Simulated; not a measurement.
# How long does CCSD(T) take for GeSi2H6F2?

GeSi2H6F2 (SMILES [F][Ge]([F])([SiH3])[SiH3]) has 11 atoms, and is taken here as neutral and with spin multiplicity 1. A run at the CCSD(T)/def2-TZVPP level (278 basis functions) finished in 7.3 min, on 4 threads of an Arm Neoverse V1.

Neighbour distances: Ge–Si 2.40 Å, Ge–F 1.74 Å, Si–H 1.48 Å. Single points, run with an electronic-structure code. Hardware for each run: 4 threads of an Arm Neoverse V1.

| Method | Basis | Energy (hartree) | Correlation energy (hartree) | HOMO–LUMO gap (eV) | Dipole (D) | Wall time | Notes |
| --- | --- | --- | --- | --- | --- | --- | --- |
| BLYP-D4 | def2-TZVPP (278 functions) | −2859.51830 | – | 5.13 | – | 2.7 s |  |
| revPBE-D4 | def2-TZVPP (278 functions) | −2859.14219 | – | 5.16 | – | 2.7 s |  |
| B97M-V | def2-TZVPP (278 functions) | −2858.86377 | – | 5.58 | – | 15 s |  |
| r²SCAN-D4 | def2-TZVPP (278 functions) | −2859.32971 | – | 5.59 | 2.96 | 7.0 s | also forces |
| HSE06-D4 | def2-TZVPP (278 functions) | −2858.75662 | – | 6.28 | – | 5.5 s |  |
| PBE0-D4 | def2-TZVPP (278 functions) | −2858.77829 | – | 7.04 | – | 5.5 s |  |
| r²SCANh-D4 | def2-TZVPP (278 functions) | −2859.30712 | – | 6.28 | – | 8.0 s |  |
| B2PLYP | def2-TZVPP (278 functions) | −2858.75342 | – | – | – | 8.5 s | 21 frozen orbitals |
| MP2 | def2-QZVPP (523 functions) | −2857.20311 | −1.33296 | – | – | 32 s | 21 frozen orbitals |
| RPA@PBE | def2-TZVPP (278 functions) | −2857.34985 | −1.64523 | – | – | 7.5 s | 21 frozen orbitals |
| CCSD(T) | def2-TZVPP (278 functions) | −2856.88041 | −1.08018 | – | – | 7.3 min | 21 frozen orbitals |

At the same numerical settings on the same kind of machine, B2PLYP/def2-TZVPP took about 3.1 times as long as BLYP-D4/def2-TZVPP, RPA@PBE/def2-TZVPP about 2.8 times and CCSD(T)/def2-TZVPP about 160 times. No ratio to BLYP-D4/def2-TZVPP is drawn for r²SCAN-D4/def2-TZVPP or MP2/def2-QZVPP, since the runs differ in settings.

The CCSD(T)/def2-TZVPP run was launched with `dft run in.yaml --threads 4 --pin off --events-out ev --progress --plain --max-ram 11315MiB`.

Times are wall-clock times, each measured once on a host shared with other jobs, which makes it rough. The times of the program are those of a development build of December 2026. Unless noted, its times include a search for a lower state from other starts. The results hold for the settings shown, and need not be converged.
